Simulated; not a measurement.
# How long does CCSDTQ take for GeAsH2?

GeAsH2 has 4 atoms, and is taken here as neutral and with spin multiplicity 6, which need not be its ground state. A run at the CCSDTQ/cc-pVDZ level (64 basis functions) needed 92 s, on one NVIDIA H100 GPU and 2 threads of an AMD EPYC 7R13 (Zen 3). Every run below took under five minutes.

Neighbour distances: Ge–As 2.51 Å, As–H 1.53 Å, Ge–H 1.56 Å. Single points, run with an electronic-structure code.

| Method | Basis | Energy (hartree) | Correlation energy (hartree) | Wall time | Hardware | Notes |
| --- | --- | --- | --- | --- | --- | --- |
| BLYP | cc-pVTZ (114 functions) | −4313.96300 | – | 12 s | 1 × NVIDIA H100 + 2 threads, AMD EPYC 7R13 (Zen 3) | unrestricted |
| PBE | cc-pVTZ (114 functions) | −4313.21157 | – | 12 s | 1 × NVIDIA H100 + 2 threads, AMD EPYC 7R13 (Zen 3) | unrestricted |
| r²SCAN | cc-pVTZ (114 functions) | −4313.84899 | – | 8.5 s | 1 × NVIDIA H100 + 2 threads, AMD EPYC 7R13 (Zen 3) | unrestricted |
| HF | cc-pVTZ (114 functions) | −4310.57734 | – | 8.0 s | 1 thread, AMD EPYC 7R13 (Zen 3) | unrestricted |
| B3LYP | cc-pVTZ (114 functions) | −4313.94936 | – | 9.0 s | 1 × NVIDIA H100 + 2 threads, AMD EPYC 7R13 (Zen 3) | unrestricted |
| PBE0 | cc-pVTZ (114 functions) | −4313.33250 | – | 12 s | 1 × NVIDIA H100 + 2 threads, AMD EPYC 7R13 (Zen 3) | unrestricted |
| ωB97M-V | cc-pVTZ (114 functions) | −4313.61340 | – | 10 s | 1 × NVIDIA H100 + 2 threads, AMD EPYC 7R13 (Zen 3) | unrestricted |
| B2PLYP | cc-pVTZ (114 functions) | −4313.03061 | – | 9.5 s | 1 × NVIDIA H100 + 2 threads, AMD EPYC 7R13 (Zen 3) | 28 frozen orbitals; unrestricted |
| RPA@PBE | cc-pVTZ (114 functions) | −4310.91119 | −0.37789 | 18 s | 1 × NVIDIA H100 + 2 threads, AMD EPYC 7R13 (Zen 3) | 28 frozen orbitals; unrestricted |
| CCSD(T) | cc-pVTZ (114 functions) | −4310.79436 | −0.21702 | 6.5 s | 1 × NVIDIA H100 + 2 threads, AMD EPYC 7R13 (Zen 3) | 28 frozen orbitals; unrestricted |
| CCSDT(Q) | cc-pVTZ (114 functions) | −4310.79639 | −0.21904 | 18 s | 1 × NVIDIA H100 + 2 threads, AMD EPYC 7R13 (Zen 3) | 28 frozen orbitals; unrestricted |
| CCSDTQ | cc-pVDZ (64 functions) | −4310.60619 | −0.18235 | 92 s | 1 × NVIDIA H100 + 2 threads, AMD EPYC 7R13 (Zen 3) | 28 frozen orbitals; restricted open-shell |

No ratio to PBE/cc-pVTZ is drawn for the higher levels, because of different settings or searches for a lower state. CCSDT(Q)/cc-pVTZ lies 2.03 millihartree below CCSD(T)/cc-pVTZ.

The CCSDTQ/cc-pVDZ run was launched with `dft run in.yaml --threads 2 --pin off --events-out ev --progress --plain --max-ram 24576MiB --backend cuda --devices 0, --max-vram 18GiB`.

Times are wall-clock times, each measured once on a host shared with other jobs, which makes it rough. Other jobs may have used the GPU too. The program was a development build of December 2026, and later builds may differ in speed. Unless noted, its times include a search for a lower state from other starts. Results belong to these settings; their convergence is not shown here.
